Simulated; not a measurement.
How long does r²SCAN take for Sr8Zr7BO24?

The system is a supercell of composition Sr8Zr7BO24. A run at the r²SCAN level (40 atoms, 1×1×1 shifted k mesh) took 53 s, on 8 threads of an Intel Xeon Platinum 8259CL (Cascade Lake).

Starting cell: 40 atoms, edges of 8.260 Å, angles of 90°, 14.09 Å³ per atom. Relaxation of the atoms, run with an electronic-structure code. Further output: populations and fields on a grid. Settings: plane waves to 420 eV with PAW; a 1×1×1 shifted k mesh; spin-polarised; symmetry off. PBEsol took 4.1 min on 8 threads of an Intel Xeon Platinum 8259CL (Cascade Lake). Result: gap 0.06 eV, net moment 1.00 μB.

Cell: 40 atoms, edges of 8.260 Å, angles of 90°, 14.09 Å³ per atom. Its atoms' positions may differ from those above. Single point with forces, populations and analysis of states, computed with an electronic-structure code. Settings: plane waves to 500 eV with PAW; a 1×1×1 shifted k mesh; spin-polarised; symmetry off. r²SCAN took 53 s on 8 threads of an Intel Xeon Platinum 8259CL (Cascade Lake). Result: gap 0.07 eV, largest force 0.302 eV/Å, net moment 1.00 μB.

The r²SCAN run was launched with:
    dft run in.yaml --threads 8 --pin off --max-ram 13300MiB --runs-dir r --events-out ev --progress --plain

Each time is the wall time of a single run on a shared host, where other jobs can slow it. The program was a development build of December 2026, and later builds may differ in speed. With spin, its times can include a search for a lower state. Gaps lie between the cell's highest filled and lowest empty level on the k mesh. The 1×1×1 mesh is coarse, and a denser one would cost more. The results hold for the settings shown, and need not be converged.
